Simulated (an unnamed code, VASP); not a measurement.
# Timings for BePbN2: r²SCAN

The system is a crystal of composition BePbN2. A relaxation of cell and atoms at the r²SCAN+rVV10 level (4 atoms, 8×8×8 k mesh) finished in 65 min in VASP, with 1 MPI rank on an AMD EPYC (Zen 5).

Starting cell: 4 atoms, space group R3m, edges of 5.609 Å, angles of 34.2°, 12.41 Å³ per atom. Relaxation of cell and atoms, computed with VASP 6.6.1. Settings: plane waves to 660 eV with PAW (Be, N, Pb_d); an 8×8×8 k mesh; no spin polarisation. r²SCAN+rVV10 took 65 min with 1 MPI rank on an AMD EPYC (Zen 5). Result: relaxed volume 12.48 Å³/atom, no gap.

The time of r²SCAN+rVV10 includes a first relaxation with PBE, which took 11 min.

Starting cell: 4 atoms, space group R3m, edges of 5.986 Å, angles of 33.6°, 14.59 Å³ per atom. Relaxation of cell and atoms, run with the unnamed code. Settings: plane waves to 420 eV with PAW; an 8×8×8 k mesh; no spin polarisation; PBEsol. Result: relaxed volume 12.41 Å³/atom, no gap.

Each step of the r²SCAN+rVV10 run was launched with `mpirun -np 1 vasp_std > vasp.out`.

Each time is the wall time of a single run on a host shared with other jobs, which makes it rough. The results hold for the settings shown, and need not be converged.
